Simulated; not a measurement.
# The cost of calculations on Au2Cl2

Au2Cl2 has 4 atoms, and is taken here as neutral and with spin multiplicity 3, which need not be its ground state. A run at the RPA@PBE/def2-TZVP level (154 basis functions) finished in 4.6 s, on 4 threads of an Arm Neoverse V2, building on an earlier run. Every run below took under a minute.

Neighbour distances: Au–Au 2.73 Å, Au–Cl 2.24 to 2.61 Å. Single points, computed with an electronic-structure code. Settings: def2-TZVP (154 functions); unrestricted; no search from other starts; core potential; started from an earlier run. Each run used 4 threads of an Arm Neoverse V2.

| Method | Energy (hartree) | Correlation energy (hartree) | Wall time | Notes |
| --- | --- | --- | --- | --- |
| PBE-D4 | −1191.65280 | – | 2.3 s |  |
| B97M-V | −1191.66374 | – | 9.5 s |  |
| r²SCAN-D4 | −1191.99491 | – | 7.0 s |  |
| PBE0-D4 | −1191.61430 | – | 4.0 s |  |
| r²SCAN0-D4 | −1191.85074 | – | 8.0 s |  |
| ωB97X-V | −1191.69659 | – | 28 s |  |
| PBE-QIDH | −1191.04941 | – | 7.5 s | 10 frozen orbitals |
| RPA@PBE | −1190.25133 | −1.73271 | 4.6 s | 10 frozen orbitals |

No ratio to PBE-D4 is drawn for the higher levels, because of a start from an earlier run.

The RPA@PBE run was launched with `dft run in.yaml --threads 4 --pin off --events-out ev --progress --plain --max-ram 3916MiB`.

Times are wall-clock times, each measured once on a host shared with other jobs, which makes it rough. The program was a development build of December 2026, and later builds may differ in speed. The results hold for the settings shown, and need not be converged.
